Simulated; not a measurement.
# C2H6CoO2: results and run times by method

C2H6CoO2 has 11 atoms, and is taken here as neutral and with spin multiplicity 4, which need not be its ground state. A run at the CCSD(T)/def2-SVP level (117 basis functions) took 54 s, on 4 threads of an AMD EPYC 9R14 (Zen 4), building on an earlier run. Every run below took under five minutes.

Neighbour distances: Co–O 1.70 Å, C–O 1.37 Å, C–H 1.11 Å. Single points, run with an electronic-structure code. Settings: unrestricted; no search from other starts; started from an earlier run. Each one ran with 4 threads of an AMD EPYC 9R14 (Zen 4).

| Method | Basis | Energy (hartree) | Correlation energy (hartree) | Dipole (D) | Wall time | Notes |
| --- | --- | --- | --- | --- | --- | --- |
| PBE-D4 | def2-TZVP (205 functions) | −1612.66503 | – | 0.05 | 44 s | also forces |
| r²SCAN-D4 | def2-TZVP (205 functions) | −1613.02611 | – | – | 22 s |  |
| HF | 6-31G (75 functions) | −1610.10680 | – | – | 1.8 s |  |
| BHLYP-D4 | def2-TZVP (205 functions) | −1612.98903 | – | – | 19 s |  |
| HSE06-D4 | def2-TZVP (205 functions) | −1612.64847 | – | – | 18 s |  |
| ωB97M-V | def2-TZVP (205 functions) | −1612.97784 | – | – | 2.9 min |  |
| PBE-QIDH | def2-TZVP (205 functions) | −1612.43777 | – | – | 75 s | 9 frozen orbitals |
| MP2 | def2-TZVP (205 functions) | −1611.76472 | −1.30528 | – | 31 s | 9 frozen orbitals |
| RPA@PBE | def2-TZVP (205 functions) | −1612.36076 | −2.08814 | – | 41 s | 9 frozen orbitals |
| CCSD(T) | def2-SVP (117 functions) | −1611.03344 | −1.02715 | – | 54 s | 9 frozen orbitals |

No ratio to PBE-D4/def2-TZVP is drawn for the higher levels, since the runs differ in settings.

The CCSD(T)/def2-SVP run was launched with `dft run in.yaml --threads 4 --pin off --events-out ev --progress --plain --max-ram 8704MiB`.

Times are wall-clock times, each measured once on a host shared with other jobs, which makes it rough. The times of the program are those of a development build of December 2026. The results hold for the settings shown, and need not be converged.
